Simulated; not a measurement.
How long does CCSD(T) take for C4H12O3Si?

C4H12O3Si has 20 atoms, and is taken here as neutral and with spin multiplicity 1. A run at the CCSD(T)/def2-TZVPP level finished in 22 s, on one NVIDIA H100 GPU and 4 threads of an AMD EPYC 7R13 (Zen 3). Every run below took under a minute.

Neighbour distances include: Si–O 1.66 Å, Si–C 1.87 Å, C–C 1.53 Å, O–H 0.96 Å. Single points, computed with an electronic-structure code. Settings: def2-TZVPP.

Method     Energy (hartree)  Dipole (D)  Wall time  Hardware                                            Notes
LDA        −670.89555        1.39        1.9 s      8 threads, Intel Xeon 6975P-C (Granite Rapids)      also forces
PBE-D4     −674.56687        1.35        2.6 s      8 threads, Intel Xeon 6975P-C (Granite Rapids)      also forces
B97M-V     −675.03289        1.39        6.6 s      8 threads, Intel Xeon 6975P-C (Granite Rapids)      also forces
r²SCAN-D4  −674.94202        1.39        3.6 s      8 threads, Intel Xeon 6975P-C (Granite Rapids)      also forces
B3LYP-D4   −675.22558        1.37        5.6 s      8 threads, Intel Xeon 6975P-C (Granite Rapids)      also forces
PBE0-D4    −674.62470        1.35        5.2 s      8 threads, Intel Xeon 6975P-C (Granite Rapids)      also forces
ωB97M-V    −674.99781        1.40        10 s       8 threads, Intel Xeon 6975P-C (Granite Rapids)      also forces
B2PLYP     −674.75422        –           6.9 s      8 threads, Intel Xeon 6975P-C (Granite Rapids)
MP2        −673.88717        –           5.5 s      8 threads, Intel Xeon 6975P-C (Granite Rapids)
CCSD(T)    −674.00090        –           22 s       1 × NVIDIA H100 + 4 threads, AMD EPYC 7R13 (Zen 3)

With matching settings and hardware, r²SCAN-D4 took about 1.4 times as long as PBE-D4, and ωB97M-V about 4.0 times. No ratio to PBE-D4 is drawn for B2PLYP, MP2 or CCSD(T), since the runs differ in hardware or settings.

The MP2 run was launched with:
    dft run input.yaml --threads 8 --pin off --max-ram 18432MiB --backend cpu --events-out ev --progress --plain --runs-dir out

Each time is the wall time of a single run on a shared host, where other jobs can slow it. Other jobs may have used the GPU too. The program was a development build of December 2026, and later builds may differ in speed. Unless noted, its times include a search for a lower state from other starts. The results hold for the settings shown, and need not be converged.
